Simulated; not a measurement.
# The cost of calculations on C7H5ClO

C7H5ClO (SMILES O=C(Cl)c1ccccc1) has 14 atoms, and is taken here as neutral and with spin multiplicity 3, which need not be its ground state. A run at the B3LYP-D4/def2-TZVP level (315 basis functions) finished in 3.0 min, on 4 threads of an AMD EPYC (Zen 3). Every run below took under five minutes.

Neighbour distances: C–Cl 1.82 Å, C–O 1.19 Å, C–C 1.38 to 1.48 Å, C–H 1.08 Å. Single point with forces, run with an electronic-structure code. Settings: def2-TZVP (315 functions); unrestricted. B3LYP-D4 took 3.0 min on 4 threads of an AMD EPYC (Zen 3). Result: energy −805.23804 hartree, dipole 5.69 D.

Another geometry was used too. Neighbour distances: C–Cl 1.78 Å, C–O 1.19 Å, C–C 1.38 to 1.46 Å, C–H 1.08 Å. Single point, run with an electronic-structure code. Settings: def2-SVP (155 functions); unrestricted; no search from other starts. r²SCAN-D4 took 8.1 s on 4 threads of an Arm Neoverse V1. Result: energy −804.44168 hartree.

The B3LYP-D4/def2-TZVP run was launched with `dft run input.yaml --threads 4 --pin off --max-ram 11264MiB --backend cpu --events-out ev --progress --plain --runs-dir out`.

Times are wall-clock times, each measured once on a shared host, where other jobs can slow it. The program was a development build of December 2026, and later builds may differ in speed. Unless noted, its times include a search for a lower state from other starts. Results belong to these settings; their convergence is not shown here.
